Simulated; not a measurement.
Timings for C2H7BSi: HF and r²SCAN

C2H7BSi has 11 atoms, and is taken here with a charge of +1 and with spin multiplicity 2. A run at the r²SCAN-D4/def2-SVP level (95 basis functions) finished in 9.9 s, on 2 threads of an Arm Neoverse V1.

Neighbour distances include: Si–C 1.96 Å, C–C 1.47 Å, Si–H 1.45 Å, C–H 1.08 Å. No bond of normal length joins C2H6Si and BH, which come within 15.21 Å. Single points, run with an electronic-structure code. Settings: unrestricted. Each run used 2 threads of an Arm Neoverse V1.

Method     Basis                    Energy (hartree)  Wall time  Notes
r²SCAN-D4  def2-SVP (95 functions)  −393.98423        9.9 s      no search from other starts
HF         STO-3G (31 functions)    −388.39477        0.83 s

No cost ratio is given, since the runs differ in settings. ⟨S²⟩ of the unrestricted determinant reaches 1.30, against 0.75 for a pure spin state.

The r²SCAN-D4/def2-SVP run was launched with:
    dft run input.yaml --threads 2 --pin off --max-ram 4350MiB --events-out events.jsonl --progress --plain --runs-dir runs

Each time is the wall time of a single run on a host shared with other jobs, which makes it rough. The times of the program are those of a development build of December 2026. Unless noted, its times include a search for a lower state from other starts. Results belong to these settings; their convergence is not shown here.
